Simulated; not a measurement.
B8Sb8 at 6 levels of theory: results, times and hardware

B8Sb8 has 16 atoms, and is taken here as neutral and with spin multiplicity 1. A run at the RPA@PBE/def2-SVP level (320 basis functions) took 17 s, on one NVIDIA H100 GPU and 2 threads of an AMD EPYC 7R13 (Zen 3), building on an earlier run. Every run below took under a minute.

Neighbour distances: Sb–Sb 2.83 to 2.97 Å, B–Sb 2.20 to 2.70 Å, B–B 1.62 to 1.94 Å. Single points, run with an electronic-structure code. Settings: no search from other starts; core potential; started from an earlier run. Hardware for each run: one NVIDIA H100 GPU and 2 threads of an AMD EPYC 7R13 (Zen 3).

Method     Basis                      Energy (hartree)  Correlation energy (hartree)  HOMO–LUMO gap (eV)  Wall time  Notes
PBE-D4     def2-SVP (320 functions)   −2120.62963       –                             1.20                11 s
r²SCAN-D4  def2-TZVP (648 functions)  −2121.76482       –                             1.37                17 s       density fitting
PBE0-D4    def2-SVP (320 functions)   −2120.72243       –                             2.43                15 s
PBE-QIDH   def2-TZVP (648 functions)  −2119.30634       –                             –                   17 s       40 frozen orbitals; density fitting
MP2        def2-SVP (320 functions)   −2113.10989       −1.77780                      –                   13 s       40 frozen orbitals
RPA@PBE    def2-SVP (320 functions)   −2113.76593       −2.59310                      –                   17 s       40 frozen orbitals

No ratio to PBE-D4/def2-SVP is drawn for the higher levels, because of different settings or a start from an earlier run. A busy host probably lengthened these runs.

The RPA@PBE/def2-SVP run was launched with:
    dft run in.yaml --threads 2 --pin off --events-out ev --progress --plain --max-ram 32768MiB --backend cuda --devices 0, --max-vram 18GiB

Times are wall-clock times, each measured once on a host shared with other jobs, which makes it rough. Other jobs may have used the GPU too. The program was a development build of December 2026, and later builds may differ in speed. The results hold for the settings shown, and need not be converged.
